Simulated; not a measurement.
# What PBE and CCSD(T) cost for AlSiH3OBr

AlSiH3OBr has 7 atoms, and is taken here with a charge of +1 and with spin multiplicity 1. A run at the CCSD(T)/def2-SVP level (97 basis functions) took 32 s, on 1 thread of an Arm Neoverse V1. Every run below took under a minute.

Neighbour distances: Al–Br 2.28 Å, Si–O 1.63 Å, Al–O 1.68 Å, Si–H 1.49 Å. Single points, computed with an electronic-structure code. Settings: def2-SVP (97 functions). Each one ran with 1 thread of an Arm Neoverse V1.

| Method | Energy (hartree) | Correlation energy (hartree) | HOMO–LUMO gap (eV) | Wall time | Notes |
| --- | --- | --- | --- | --- | --- |
| PBE | −3181.61490 | – | 0.87 | 9.3 s |  |
| revPBE | −3182.01300 | – | 0.93 | 9.0 s |  |
| r²SCAN | −3182.27690 | – | 1.25 | 21 s |  |
| HF | −3179.17551 | – | 8.70 | 3.6 s |  |
| B3LYP | −3182.44344 | – | 2.28 | 12 s |  |
| BHLYP | −3182.33298 | – | 4.61 | 12 s |  |
| PBE0 | −3181.75409 | – | 2.72 | 12 s |  |
| MP2 | −3179.72861 | −0.55309 | – | 4.8 s | 20 frozen orbitals |
| CCSD(T) | −3179.77008 | −0.59457 | – | 32 s | 20 frozen orbitals |

At the same numerical settings on the same kind of machine, MP2 took about 0.41 times as long as B3LYP. A ratio under one can come from fewer iterations or a quieter host. No ratio to B3LYP is drawn for CCSD(T), since the runs differ in settings. MP2 gives 93 % of the correlation energy of CCSD(T).

The CCSD(T) run was launched with `dft run input.yaml --threads 1 --pin off --max-ram 2610MiB --events-out events.jsonl --progress --plain --runs-dir runs`.

Each time is the wall time of a single run on a shared host, where other jobs can slow it. The times of the program are those of a development build of December 2026. Unless noted, its times include a search for a lower state from other starts. The results hold for the settings shown, and need not be converged.
